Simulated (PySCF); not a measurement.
# How long does PBE0 take for C3H4KN2?

C3H4KN2 has 10 atoms, and is taken here with a charge of +1 and with spin multiplicity 1. A run at the PBE0-D3(BJ)/def2-TZVP level (212 basis functions) needed 13 s in PySCF, on 1 thread of an Arm Neoverse V1. Every run below took under a minute.

Neighbour distances include: K–N 2.66 Å, C–N 1.32 to 1.38 Å, C–C 1.37 Å, N–H 1.01 Å. Single points, run with PySCF 2.14.0 (with in-house routines). Settings: def2-TZVP (212 functions); density fitting. Each run used 1 thread of an Arm Neoverse V1.

| Method | Energy (hartree) | HOMO–LUMO gap (eV) | Wall time |
| --- | --- | --- | --- |
| OPBE | −826.00322 | 4.23 | 22 s |
| TPSS-D3(BJ) | −826.16531 | 4.51 | 36 s |
| HF | −823.94663 | 9.35 | 3.9 s |
| BHandHLYP | −825.96915 | 7.06 | 11 s |
| PBE0-D3(BJ) | −825.67189 | 5.98 | 13 s |

With matching settings and hardware, PBE0-D3(BJ) took about 0.57 times as long as OPBE. A ratio under one can come from fewer iterations or a quieter host. No ratio to OPBE is drawn for TPSS-D3(BJ), since the runs differ in settings.

Each time is the wall time of a single run on a shared host, where other jobs can slow it. The results hold for the settings shown, and need not be converged.
